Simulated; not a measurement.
# The cost of calculations on B6P4F6

B6P4F6 has 16 atoms, and is taken here with a charge of +1 and with spin multiplicity 2. A run at the PBE0-D4/def2-SVP level (240 basis functions) needed 29 s, on 4 threads of an AMD EPYC 7B13 (Zen 3). Every run below took under a minute.

Neighbour distances: B–P 1.93 to 1.97 Å, B–F 1.34 Å. Single points, run with an electronic-structure code. Settings: def2-SVP (240 functions); unrestricted; no search from other starts. Hardware for each run: 4 threads of an AMD EPYC 7B13 (Zen 3).

| Method | Energy (hartree) | Wall time | Notes |
| --- | --- | --- | --- |
| PBE-D4 | −2111.27503 | 11 s | started from an earlier run |
| PBE0-D4 | −2111.37666 | 29 s |  |

No ratio is drawn from the two times, since the runs differ in settings.

The PBE0-D4 run was launched with `dft run in.yaml --threads 4 --pin off --events-out ev --progress --plain --max-ram 6963MiB`.

Each time is the wall time of a single run on a shared host, where other jobs can slow it. The program was a development build of December 2026, and later builds may differ in speed. The results hold for the settings shown, and need not be converged.
